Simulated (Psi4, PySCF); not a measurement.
# The cost of calculations on BH3S2

BH3S2 has 6 atoms, and is taken here with a charge of +1 and with spin multiplicity 2. A run at the PBE0/6-311G** level (88 basis functions) finished in 14 s in Psi4, on 1 thread of an Intel Xeon at 2.5 GHz (Skylake/Cascade Lake).

Neighbour distances: B–S 1.79 Å, S–H 1.35 Å, B–H 1.19 Å. Single point, computed with Psi4 1.11. Settings: 6-311G** (88 functions); unrestricted; density fitting. PBE0 took 14 s on 1 thread of an Intel Xeon at 2.5 GHz (Skylake/Cascade Lake). Result: energy −822.43751 hartree.

Another geometry was used too. Neighbour distances: B–S 1.78 to 1.79 Å, S–H 1.34 to 1.35 Å, B–H 1.19 Å. Single point, computed with PySCF 2.14.0. Settings: def2-TZVP (123 functions); unrestricted HF. Result: energy −821.24771 hartree.

⟨S²⟩ of the unrestricted determinant reaches 0.90, against 0.75 for a pure spin state.

The PBE0/6-311G** run was launched with `psi4 bh3s2.dat bh3s2.out -n 1`.

Times are wall-clock times, each measured once on a shared host, where other jobs can slow it. The results hold for the settings shown, and need not be converged.
